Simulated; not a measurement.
# Timings for C2H6F2Si: PBE, CCSD(T) and more

C2H6F2Si (SMILES FC[SiH2]CF) has 11 atoms, and is taken here as neutral and with spin multiplicity 1. A run at the CCSD(T)/def2-TZVPP level (250 basis functions) took 2.2 min, on 4 threads of an Arm Neoverse V2.

Neighbour distances: Si–C 1.89 Å, C–F 1.39 Å, Si–H 1.49 Å, C–H 1.09 Å. Single points, run with an electronic-structure code. Each one ran with 4 threads of an Arm Neoverse V2.

| Method | Basis | Energy (hartree) | Correlation energy (hartree) | HOMO–LUMO gap (eV) | Dipole (D) | Wall time | Notes |
| --- | --- | --- | --- | --- | --- | --- | --- |
| PBE-D4 | def2-TZVPP (250 functions) | −568.66173 | – | 6.75 | 1.35 | 1.9 s | also forces |
| r²SCAN-D4 | def2-TZVPP (250 functions) | −568.94877 | – | 7.52 | 1.45 | 3.6 s | also forces |
| PBE0-D4 | def2-TZVPP (250 functions) | −568.70134 | – | 9.10 | – | 2.1 s |  |
| ωB97M-V | def2-TZVPP (250 functions) | −568.98934 | – | 12.92 | 1.57 | 8.5 s | also forces |
| ωB97X-V | def2-TZVPP (250 functions) | −568.97352 | – | 13.43 | – | 6.0 s |  |
| B2PLYP | def2-TZVPP (250 functions) | −568.80404 | – | – | – | 4.0 s | 9 frozen orbitals |
| MP2 | def2-QZVPP (478 functions) | −568.21239 | −1.04424 | – | – | 17 s | 9 frozen orbitals |
| CCSD(T) | def2-TZVPP (250 functions) | −568.18561 | −1.03895 | – | – | 2.2 min | 9 frozen orbitals |

At the same numerical settings on the same kind of machine, r²SCAN-D4/def2-TZVPP took about 2.0 times as long as PBE-D4/def2-TZVPP, and ωB97M-V/def2-TZVPP about 4.6 times. No ratio to PBE-D4/def2-TZVPP is drawn for the other higher levels, since the runs differ in settings.

The CCSD(T)/def2-TZVPP run was launched with `dft run in.yaml --threads 4 --pin off --events-out ev --progress --plain --max-ram 10444MiB`.

Each time is the wall time of a single run on a shared host, where other jobs can slow it. The times of the program are those of a development build of December 2026. Unless noted, its times include a search for a lower state from other starts. The results hold for the settings shown, and need not be converged.
